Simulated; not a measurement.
# Al4S4Cl4 at 3 levels of theory: results, times and hardware

Al4S4Cl4 has 12 atoms, and is taken here with a charge of −1 and with spin multiplicity 2. A run at the PBE0-D4/def2-SVP level (216 basis functions) took 18 s, on 4 threads of an Arm Neoverse V1. Every run below took under a minute.

Neighbour distances: Al–Cl 2.09 Å, Al–S 2.32 Å, Al–Al 3.01 Å. Single points, run with an electronic-structure code. Settings: def2-SVP (216 functions); unrestricted; no search from other starts. Each run used 4 threads of an Arm Neoverse V1.
- PBE-D4 (started from an earlier run): 12 s; energy −4400.77686 hartree
- PBE0-D4: 18 s; energy −4401.16070 hartree
- r²SCAN0-D4 (started from an earlier run): 36 s; energy −4402.39793 hartree

No ratio to PBE-D4 is drawn for PBE0-D4 or r²SCAN0-D4, because of different settings or a start from an earlier run. The highest filled level lies above zero in at least one run, where the extra charge is then held only by the finite basis.

The PBE0-D4 run was launched with `dft run in.yaml --threads 4 --pin off --events-out ev --progress --plain --max-ram 6963MiB`.

Each time is the wall time of a single run on a shared host, where other jobs can slow it. The times of the program are those of a development build of December 2026. The results hold for the settings shown, and need not be converged.
